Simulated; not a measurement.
The cost of calculations on MgH3SO

MgH3SO has 6 atoms, and is taken here with a charge of +1 and with spin multiplicity 1. A run at the CCSD(T)/def2-TZVPP level (147 basis functions) finished in 30 s, on 2 threads of an Arm Neoverse V1. Every run below took under a minute.

Neighbour distances: S–O 2.04 Å, Mg–O 1.73 Å, S–H 1.34 to 1.39 Å. Single points, computed with an electronic-structure code. Settings: def2-TZVPP (147 functions). Each run used 2 threads of an Arm Neoverse V1.

Method     Energy (hartree)  Correlation energy (hartree)  HOMO–LUMO gap (eV)  Wall time  Notes
PBE-D4     −674.65387        –                             –                   2.3 s
r²SCAN-D4  −674.93042        –                             –                   3.7 s
B3LYP-D4   −675.06638        –                             –                   2.1 s
PBE0-D4    −674.69150        –                             3.14                2.2 s
ωB97M-V    −674.95101        –                             –                   8.0 s
CCSD(T)    −674.15522        −0.69584                      –                   30 s       7 frozen orbitals

On like hardware and at like settings, r²SCAN-D4 took about 1.6 times as long as PBE-D4, ωB97M-V about 3.5 times and CCSD(T) about 13 times.

The CCSD(T) run was launched with:
    dft run in.yaml --threads 2 --pin off --events-out ev --progress --plain --max-ram 4352MiB

Times are wall-clock times, each measured once on a shared host, where other jobs can slow it. The program was a development build of December 2026, and later builds may differ in speed. Unless noted, its times include a search for a lower state from other starts. The results hold for the settings shown, and need not be converged.
